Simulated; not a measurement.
# The cost of calculations on C3H8OSeSi

C3H8OSeSi (SMILES [SiH3]OC=CC[SeH]) has 14 atoms, and is taken here as neutral and with spin multiplicity 1. A run at the r²SCAN-D4/def2-SVP level (146 basis functions) needed 2.7 s, on 2 threads of an Intel Xeon at 2.7 GHz. Every run below took under ten seconds.

Neighbour distances include: C–Se 2.00 Å, Si–O 1.63 Å, C–O 1.35 Å, C–C 1.33 to 1.48 Å. Single points, computed with an electronic-structure code. Each run used 2 threads of an Intel Xeon at 2.7 GHz.

| Method | Basis | Energy (hartree) | Wall time | Notes |
| --- | --- | --- | --- | --- |
| r²SCAN-D4 | def2-SVP (146 functions) | −2884.71967 | 2.7 s | no search from other starts |
| HF | STO-3G (55 functions) | −2849.84335 | 0.67 s |  |

No ratio is drawn from the two times, since the runs differ in settings.

The r²SCAN-D4/def2-SVP run was launched with `dft run input.yaml --threads 2 --pin off --max-ram 5220MiB --events-out events.jsonl --progress --plain --runs-dir runs`.

Each time is the wall time of a single run on a host shared with other jobs, which makes it rough. The program was a development build of December 2026, and later builds may differ in speed. Unless noted, its times include a search for a lower state from other starts. Results belong to these settings; their convergence is not shown here.
